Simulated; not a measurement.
MoF5: results and run times by method

The system is a crystal of composition MoF5. A run at the r²SCAN level (12 atoms, 8×8×6 k mesh) finished in 4.1 min, on 4 threads of an Intel Xeon 6975P-C (Granite Rapids). Every run below took under five minutes.

Cell: 12 atoms, space group C2/c, edges of 5.794, 5.794 and 7.930 Å, angles of 109°, 109° and 69.1°, 19.03 Å³ per atom. Single points with forces, stress, bands on a path, DOS, populations and fields on a grid, computed with an electronic-structure code. Settings: an 8×8×6 k mesh; spin-polarised. Each run used 4 threads of an Intel Xeon 6975P-C (Granite Rapids).

Method  Basis        Gap (eV)  Pressure (GPa)  Largest force (eV/Å)  Net moment (μB)  Wall time  Notes
PBE     PAW, 420 eV  none      0.0             0.000                 2.00             87 s       started from an earlier run
r²SCAN  PAW, 500 eV  0.35      −2.4            0.697                 2.00             4.1 min

No ratio is drawn from the two times, since the runs differ in settings.

The r²SCAN run was launched with:
    dft run input.yaml --threads 4 --pin off --max-ram 8192MiB --backend cpu --events-out ev --progress --plain --runs-dir out

Times are wall-clock times, each measured once on a shared host, where other jobs can slow it. The program was a development build of December 2026, and later builds may differ in speed. With spin, its times can include a search for a lower state. Gaps are read on the k mesh, which can miss the band edges. Some runs may not have reached the lowest state. The results hold for the settings shown, and need not be converged.
